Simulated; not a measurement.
# SnSi2H5 at 2 levels of theory: results, times and hardware

SnSi2H5 (SMILES [SiH3][Si]=[SnH2]) has 8 atoms, and is taken here as neutral and with spin multiplicity 2. A run at the r²SCAN-D4/def2-SVP level (87 basis functions) took 3.9 s, on 2 threads of an Arm Neoverse V2. Every run below took under ten seconds.

Neighbour distances: Sn–Si 2.61 Å, Si–Si 2.34 Å, Sn–H 1.86 to 1.95 Å, Si–H 1.47 to 1.48 Å. Single points, computed with an electronic-structure code. Settings: unrestricted. Each one ran with 2 threads of an Arm Neoverse V2.
- r²SCAN-D4 (def2-SVP, 87 functions; no search from other starts; core potential): 3.9 s; energy −796.01597 hartree
- HF (STO-3G, 50 functions): 3.9 s; energy −6537.26417 hartree

No cost ratio is given, since the runs differ in settings. ⟨S²⟩ of the unrestricted determinant reaches 0.96, against 0.75 for a pure spin state.

The r²SCAN-D4/def2-SVP run was launched with `dft run input.yaml --threads 2 --pin off --max-ram 4350MiB --events-out events.jsonl --progress --plain --runs-dir runs`.

Times are wall-clock times, each measured once on a shared host, where other jobs can slow it. The program was a development build of December 2026, and later builds may differ in speed. Unless noted, its times include a search for a lower state from other starts. Results belong to these settings; their convergence is not shown here.
